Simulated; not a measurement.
# What LDA and CCSD(T) cost for VN3H5F

VN3H5F (SMILES [NH]=[V]([NH2])([NH2])[F]) has 10 atoms, and is taken here as neutral and with spin multiplicity 1. A run at the CCSD(T)/def2-TZVPP level (258 basis functions) needed 6.4 min, on 4 threads of an Arm Neoverse V1. Every run below took under ten minutes.

Neighbour distances: V–F 1.76 Å, V–N 1.61 to 1.83 Å, N–H 1.01 Å. Single points, run with an electronic-structure code. Each one ran with 4 threads of an Arm Neoverse V1.

| Method | Basis | Energy (hartree) | Correlation energy (hartree) | HOMO–LUMO gap (eV) | Dipole (D) | Wall time | Notes |
| --- | --- | --- | --- | --- | --- | --- | --- |
| LDA | def2-TZVPP (258 functions) | −1207.27483 | – | 3.47 | – | 1.8 s |  |
| BLYP-D4 | def2-TZVPP (258 functions) | −1211.38915 | – | 3.44 | – | 3.1 s |  |
| B97M-V | def2-TZVPP (258 functions) | −1211.06192 | – | 3.80 | – | 12 s |  |
| r²SCAN-D4 | def2-TZVPP (258 functions) | −1211.22001 | – | 3.78 | 2.56 | 6.0 s | also forces |
| HSE06-D4 | def2-TZVPP (258 functions) | −1210.82791 | – | 4.92 | – | 4.1 s |  |
| PBE0-D4 | def2-TZVPP (258 functions) | −1210.84848 | – | 5.71 | – | 4.0 s |  |
| ωB97X-V | def2-TZVPP (258 functions) | −1211.10731 | – | 10.31 | – | 11 s |  |
| PBE-QIDH | def2-TZVPP (258 functions) | −1210.70358 | – | – | – | 9.0 s | 9 frozen orbitals |
| MP2 | def2-QZVPP (471 functions) | −1210.36684 | −1.67139 | – | – | 37 s | 9 frozen orbitals |
| RPA@PBE | def2-TZVPP (258 functions) | −1210.81076 | −2.25728 | – | – | 11 s | 9 frozen orbitals |
| CCSD(T) | def2-TZVPP (258 functions) | −1210.24502 | −1.57929 | – | – | 6.4 min | 9 frozen orbitals |

With matching settings and hardware, PBE-QIDH/def2-TZVPP took about 5.1 times as long as LDA/def2-TZVPP, RPA@PBE/def2-TZVPP about 6.0 times and CCSD(T)/def2-TZVPP about 220 times. No ratio to LDA/def2-TZVPP is drawn for r²SCAN-D4/def2-TZVPP or MP2/def2-QZVPP, since the runs differ in settings.

The CCSD(T)/def2-TZVPP run was launched with `dft run in.yaml --threads 4 --pin off --events-out ev --progress --plain --max-ram 10444MiB`.

Each time is the wall time of a single run on a shared host, where other jobs can slow it. The times of the program are those of a development build of December 2026. Unless noted, its times include a search for a lower state from other starts. The results hold for the settings shown, and need not be converged.
